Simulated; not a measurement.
# Timings for C2H3MgNaO: HF and r²SCAN

C2H3MgNaO has 8 atoms, and is taken here as neutral and with spin multiplicity 1. A run at the r²SCAN-D4/def2-SVP level (90 basis functions) took 5.7 s, on 1 thread of an Intel Xeon at 2.5 GHz (Skylake/Cascade Lake). Every run below took under ten seconds.

Neighbour distances include: Na–Mg 2.75 Å, Mg–O 1.99 Å, Na–O 2.01 Å, Mg–C 2.04 to 2.31 Å. Single points, computed with an electronic-structure code. Hardware for each run: 1 thread of an Intel Xeon at 2.5 GHz (Skylake/Cascade Lake).
- r²SCAN-D4 (def2-SVP, 90 functions; no search from other starts): 5.7 s; energy −515.19370 hartree
- HF (STO-3G, 36 functions): 0.73 s; energy −507.25129 hartree

No ratio is drawn from the two times, since the runs differ in settings.

The r²SCAN-D4/def2-SVP run was launched with `dft run input.yaml --threads 1 --pin off --max-ram 2610MiB --events-out events.jsonl --progress --plain --runs-dir runs`.

Times are wall-clock times, each measured once on a host shared with other jobs, which makes it rough. The program was a development build of December 2026, and later builds may differ in speed. Unless noted, its times include a search for a lower state from other starts. The results hold for the settings shown, and need not be converged.
